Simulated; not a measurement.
# LuPdIn at 3 levels of theory: results, times and hardware

The system is a crystal of composition LuPdIn. A relaxation of cell and atoms at the r²SCAN level (9 atoms, 6×6×10 k mesh) finished in 13 min, on 4 threads of an Intel Xeon at 2.5 GHz (Skylake/Cascade Lake).

Starting cell: 9 atoms, space group P-62m, edges of 7.623, 7.623 and 3.709 Å, angles of 90°, 90° and 120°, 20.74 Å³ per atom. Relaxations of cell and atoms, run with an electronic-structure code. Settings: no spin polarisation.
- PBE (plane waves to 420 eV with PAW; 6×6×10 mesh): 17 min on 2 threads of an Arm Neoverse N1; relaxed volume 21.26 Å³/atom, no gap
- PBEsol (plane waves to 420 eV with PAW; 9×9×14 mesh; also fields on a grid): 43 min on 2 threads of an Arm Neoverse N1; relaxed volume 20.33 Å³/atom, no gap
- r²SCAN (plane waves to 500 eV with PAW; 6×6×10 mesh; also fields on a grid): 13 min on 4 threads of an Intel Xeon at 2.5 GHz (Skylake/Cascade Lake); relaxed volume 20.72 Å³/atom, no gap

No ratio to PBE is drawn for r²SCAN, since the runs differ in hardware and settings.

The r²SCAN run was launched with `dft run input.yaml --threads 4 --pin off --max-ram 10240MiB --backend cpu --events-out ev --progress --plain --runs-dir out`.

Times are wall-clock times, each measured once on a host shared with other jobs, which makes it rough. The times of the program are those of a development build of December 2026. Results belong to these settings; their convergence is not shown here.
